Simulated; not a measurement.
# What r²SCAN and CCSD(T) cost for C5H6BCl

C5H6BCl (SMILES BC1=CC(Cl)=CC1) has 13 atoms, and is taken here as neutral and with spin multiplicity 1. A run at the CCSD(T)/def2-SVP level (132 basis functions) finished in 31 s, on 2 threads of an Arm Neoverse V2. Every run below took under a minute.

Neighbour distances include: C–Cl 1.72 Å, C–C 1.36 to 1.51 Å, B–C 1.53 Å, C–H 1.09 to 1.11 Å. Single points, run with an electronic-structure code. Each one ran with 2 threads of an Arm Neoverse V2.

| Method | Basis | Energy (hartree) | Correlation energy (hartree) | Wall time | Notes |
| --- | --- | --- | --- | --- | --- |
| MP2 | def2-TZVPP (312 functions) | −678.14064 | −1.08165 | 17 s | 11 frozen orbitals |
| CCSD(T) | def2-SVP (132 functions) | −677.62830 | −0.96593 | 31 s | 11 frozen orbitals |

No ratio is drawn from the two times, since the runs differ in settings.

Another geometry was used too. Neighbour distances include: C–Cl 1.72 Å, C–C 1.35 to 1.51 Å, B–C 1.53 Å, C–H 1.07 to 1.09 Å. Single point, run with an electronic-structure code. Settings: def2-SVP (132 functions); no search from other starts. r²SCAN-D4 took 2.8 s on 2 threads of an Arm Neoverse V2. Result: energy −678.67362 hartree, HOMO–LUMO gap 3.24 eV.

The CCSD(T)/def2-SVP run was launched with `dft run input.yaml --threads 2 --pin off --max-ram 5220MiB --events-out events.jsonl --progress --plain --runs-dir runs`.

Times are wall-clock times, each measured once on a shared host, where other jobs can slow it. The times of the program are those of a development build of December 2026. Unless noted, its times include a search for a lower state from other starts. Results belong to these settings; their convergence is not shown here.
